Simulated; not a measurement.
Timings for BSiH2Cl2F: r²SCAN, CCSD(T) and more

BSiH2Cl2F (SMILES FB(Cl)[SiH2]Cl) has 7 atoms, and is taken here as neutral and with spin multiplicity 1. A run at the CCSD(T)/def2-SVP level (92 basis functions) took 7.5 s, on 1 thread of an Intel Xeon Platinum 8259CL (Cascade Lake). Every run below took under a minute.

Neighbour distances include: Si–Cl 2.08 Å, B–Cl 1.76 Å, B–Si 2.03 Å, B–F 1.32 Å. Single points, computed with an electronic-structure code. Each run used 1 thread of an Intel Xeon Platinum 8259CL (Cascade Lake).

Method   Basis                       Energy (hartree)  Correlation energy (hartree)  HOMO–LUMO gap (eV)  Dipole (D)  Wall time  Notes
PBE0     def2-TZVPD (230 functions)  −1335.46334       –                             6.65                1.03        17 s       also forces
MP2      def2-TZVPP (216 functions)  −1334.29087       −0.83591                      –                   –           9.6 s      17 frozen orbitals
CCSD(T)  def2-SVP (92 functions)     −1333.56616       −0.68475                      –                   –           7.5 s      17 frozen orbitals

No ratio to PBE0/def2-TZVPD is drawn for MP2/def2-TZVPP or CCSD(T)/def2-SVP, since the runs differ in settings.

Another geometry was used too. Neighbour distances include: Si–Cl 2.02 Å, B–Cl 1.72 Å, B–Si 2.00 Å, B–F 1.32 Å. Single point, run with an electronic-structure code. Settings: def2-SVP (92 functions); no search from other starts. r²SCAN-D4 took 2.2 s on 1 thread of an Intel Xeon Platinum 8259CL (Cascade Lake). Result: energy −1335.30260 hartree, HOMO–LUMO gap 4.84 eV.

The CCSD(T)/def2-SVP run was launched with:
    dft run input.yaml --threads 1 --pin off --max-ram 2610MiB --events-out events.jsonl --progress --plain --runs-dir runs

Times are wall-clock times, each measured once on a host shared with other jobs, which makes it rough. The times of the program are those of a development build of December 2026. Unless noted, its times include a search for a lower state from other starts. Results belong to these settings; their convergence is not shown here.
